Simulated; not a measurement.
# Timings for InBSiH3F: r²SCAN, CCSD(T) and more

InBSiH3F (SMILES FB[SiH2][In]) has 7 atoms, and is taken here as neutral and with spin multiplicity 1. A run at the CCSD(T)/def2-SVP level (87 basis functions) needed 9.9 s, on 1 thread of an Arm Neoverse V2.

Neighbour distances include: In–Si 2.79 Å, B–Si 2.00 Å, B–F 1.33 Å, Si–H 1.50 to 1.51 Å. Single points, computed with an electronic-structure code. Settings: core potential. Hardware for each run: 1 thread of an Arm Neoverse V2.

| Method | Basis | Energy (hartree) | Correlation energy (hartree) | HOMO–LUMO gap (eV) | Dipole (D) | Wall time | Notes |
| --- | --- | --- | --- | --- | --- | --- | --- |
| PBE0 | def2-TZVPD (203 functions) | −605.96867 | – | 3.25 | 3.09 | 13 s | also forces |
| MP2 | def2-TZVPP (196 functions) | −604.85150 | −0.73497 | – | – | 9.3 s | 11 frozen orbitals |
| CCSD(T) | def2-SVP (87 functions) | −604.34486 | −0.48798 | – | – | 9.9 s | 11 frozen orbitals |

No ratio to PBE0/def2-TZVPD is drawn for MP2/def2-TZVPP or CCSD(T)/def2-SVP, since the runs differ in settings.

Another geometry was used too. Neighbour distances include: In–Si 2.85 Å, B–Si 1.89 Å, B–F 1.43 Å, Si–H 1.48 to 1.51 Å. Single point, run with an electronic-structure code. Settings: def2-SVP (87 functions); no search from other starts; core potential. r²SCAN-D4 took 2.6 s on 1 thread of an Arm Neoverse V2. Result: energy −605.93969 hartree.

The CCSD(T)/def2-SVP run was launched with `dft run input.yaml --threads 1 --pin off --max-ram 2610MiB --events-out events.jsonl --progress --plain --runs-dir runs`.

Each time is the wall time of a single run on a shared host, where other jobs can slow it. The times of the program are those of a development build of December 2026. Unless noted, its times include a search for a lower state from other starts. The results hold for the settings shown, and need not be converged.
